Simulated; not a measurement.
# How long does HSE06 take for MgTi16O32?

The system is a supercell of composition MgTi16O32 with a charge of +2 per cell. A run at the HSE06 level (49 atoms, 1×1×1 shifted k mesh) finished in 14 s, on one NVIDIA H100 GPU and 4 threads of an AMD EPYC 7R13 (Zen 3). Every run below took under a minute.

Cell: 49 atoms, edges of 9.183, 9.183 and 5.878 Å, angles of 90°, 10.12 Å³ per atom. Single points with forces, populations and analysis of states, computed with an electronic-structure code. Settings: a 1×1×1 shifted k mesh; no spin polarisation; symmetry off. Each one ran with one NVIDIA H100 GPU and 4 threads of an AMD EPYC 7R13 (Zen 3).
- r²SCAN (plane waves to 500 eV with PAW): 6.0 s; gap 2.79 eV, largest force 0.150 eV/Å
- HSE06 (plane waves to 420 eV with PAW): 14 s; gap 3.99 eV, largest force 0.273 eV/Å

No cost ratio is given, since the runs differ in settings.

The HSE06 run was launched with `dft run in.yaml --threads 4 --pin off --max-ram 42750MiB --runs-dir r --events-out ev --progress --plain --backend cuda --devices 0, --max-vram 37GiB`.

Each time is the wall time of a single run on a host shared with other jobs, which makes it rough. Other jobs may have used the GPU too. The times of the program are those of a development build of December 2026. Gaps lie between the cell's highest filled and lowest empty level on the k mesh. The 1×1×1 mesh is coarse, and a denser one would cost more. The results hold for the settings shown, and need not be converged.
